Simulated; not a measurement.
# What PBEsol and HSE06 cost for Ga5Al3O12

The system is a periodic cell of composition Ga5Al3O12. A run at the HSE06 level (120 atoms, 1×1×1 shifted k mesh) took 62 s, on one NVIDIA GB300 GPU and 8 threads of an Arm Neoverse V2. Every run below took under five minutes.

Cell: 120 atoms, space group P1, edges of 12.100, 8.990 and 11.488 Å, angles of 90°, 103.8° and 90°, 10.11 Å³ per atom. Single point with forces, populations and analysis of states, run with an electronic-structure code. Settings: plane waves to 420 eV with PAW; a 1×1×1 shifted k mesh; no spin polarisation; symmetry off. HSE06 took 62 s on one NVIDIA GB300 GPU and 8 threads of an Arm Neoverse V2. Result: gap 5.63 eV, largest force 0.194 eV/Å.

Starting cell: 120 atoms, space group P1, edges of 12.101, 8.996 and 11.488 Å, angles of 90°, 103.8° and 90°, 10.12 Å³ per atom. Relaxation of the atoms and part of the cell, computed with an electronic-structure code. Further output: populations. Settings: plane waves to 420 eV with PAW; a 1×1×1 shifted k mesh; no spin polarisation; symmetry off. PBEsol took 12 s on one NVIDIA GB300 GPU and 8 threads of an Arm Neoverse V2. Result: relaxed volume 10.11 Å³/atom, gap 3.72 eV.

The HSE06 run was launched with `dft run in.yaml --threads 8 --pin off --max-ram 118750MiB --runs-dir r --events-out ev --progress --plain --backend cuda --devices 0,`.

Each time is the wall time of a single run on a shared host, where other jobs can slow it. Other jobs may have used the GPU too. The program was a development build of December 2026, and later builds may differ in speed. Gaps are read on the k mesh, which can miss the band edges. The 1×1×1 mesh is coarse, and a denser one would cost more. Results belong to these settings; their convergence is not shown here.
